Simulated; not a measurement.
# The cost of calculations on Ga2N2H3Br

Ga2N2H3Br has 8 atoms, and is taken here as neutral and with spin multiplicity 1. A run at the CCSD(T)/def2-SVP level (139 basis functions) needed 75 s, on 2 threads of an Intel Xeon at 2.5 GHz (Skylake/Cascade Lake). Every run below took under five minutes.

Neighbour distances: Ga–Br 2.65 to 2.77 Å, Ga–N 2.06 to 2.28 Å, N–N 1.43 Å, N–H 1.02 Å. Single points, run with an electronic-structure code. Each one ran with 2 threads of an Intel Xeon at 2.5 GHz (Skylake/Cascade Lake).
- PBE0 (def2-SVPD, 181 functions; also forces): 19 s; energy −6533.44107 hartree, HOMO–LUMO gap 4.86 eV, dipole 5.02 D
- MP2 (def2-TZVPP, 248 functions; 29 frozen orbitals): 27 s; energy −6530.78676 hartree, correlation energy −1.12696 hartree
- CCSD(T) (def2-SVP, 139 functions; 29 frozen orbitals): 75 s; energy −6529.73018 hartree, correlation energy −1.01389 hartree

No ratio to PBE0/def2-SVPD is drawn for MP2/def2-TZVPP or CCSD(T)/def2-SVP, since the runs differ in settings.

The CCSD(T)/def2-SVP run was launched with `dft run input.yaml --threads 2 --pin off --max-ram 4350MiB --events-out events.jsonl --progress --plain --runs-dir runs`.

Times are wall-clock times, each measured once on a shared host, where other jobs can slow it. The times of the program are those of a development build of December 2026. Unless noted, its times include a search for a lower state from other starts. Results belong to these settings; their convergence is not shown here.
